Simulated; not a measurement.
# C4H11BSi: results and run times by method

C4H11BSi (SMILES BC1([SiH3])CCC1) has 17 atoms, and is taken here as neutral and with spin multiplicity 1. A run at the CCSD(T)/def2-SVP level (143 basis functions) took 33 s, on 2 threads of an Intel Xeon Platinum 8488C (Sapphire Rapids).

Neighbour distances include: Si–C 1.94 Å, C–C 1.55 to 1.56 Å, B–C 1.53 Å, Si–H 1.50 to 1.51 Å. Single points, computed with an electronic-structure code. Each run used 2 threads of an Intel Xeon Platinum 8488C (Sapphire Rapids).
- MP2 (def2-TZVPP, 351 functions; 10 frozen orbitals): 17 s; energy −472.42356 hartree, correlation energy −0.91693 hartree
- CCSD(T) (def2-SVP, 143 functions; 10 frozen orbitals): 33 s; energy −472.07064 hartree, correlation energy −0.85945 hartree

No ratio is drawn from the two times, since the runs differ in settings.

Another geometry was used too. Neighbour distances include: Si–C 1.90 Å, C–C 1.53 to 1.56 Å, B–C 1.57 Å, Si–H 1.47 Å. Single point, computed with an electronic-structure code. Settings: def2-SVP (143 functions); no search from other starts. r²SCAN-D4 took 2.2 s on 2 threads of an Intel Xeon Platinum 8488C (Sapphire Rapids). Result: energy −472.94549 hartree, HOMO–LUMO gap 4.55 eV.

The CCSD(T)/def2-SVP run was launched with `dft run input.yaml --threads 2 --pin off --max-ram 5220MiB --events-out events.jsonl --progress --plain --runs-dir runs`.

Each time is the wall time of a single run on a host shared with other jobs, which makes it rough. The times of the program are those of a development build of December 2026. Unless noted, its times include a search for a lower state from other starts. The results hold for the settings shown, and need not be converged.
